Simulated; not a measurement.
# How long does r²SCAN take for Si2OClF?

Si2OClF (SMILES O=[Si]=[Si](F)Cl) has 5 atoms, and is taken here as neutral and with spin multiplicity 1. A run at the r²SCAN-D4/def2-SVP level (82 basis functions) took 4.8 s, on 1 thread of an AMD EPYC (Zen 3).

Neighbour distances: Si–Cl 2.05 Å, Si–Si 2.25 Å, Si–F 1.63 Å, Si–O 1.51 Å. Single points, run with an electronic-structure code. Hardware for each run: 1 thread of an AMD EPYC (Zen 3).
- r²SCAN-D4 (def2-SVP, 82 functions; no search from other starts): 4.8 s; energy −1213.68208 hartree, HOMO–LUMO gap 2.49 eV
- HF (STO-3G, 37 functions): 0.68 s; energy −1197.64697 hartree

No cost ratio is given, since the runs differ in settings.

The r²SCAN-D4/def2-SVP run was launched with `dft run input.yaml --threads 1 --pin off --max-ram 2610MiB --events-out events.jsonl --progress --plain --runs-dir runs`.

Each time is the wall time of a single run on a shared host, where other jobs can slow it. The program was a development build of December 2026, and later builds may differ in speed. Unless noted, its times include a search for a lower state from other starts. Results belong to these settings; their convergence is not shown here.
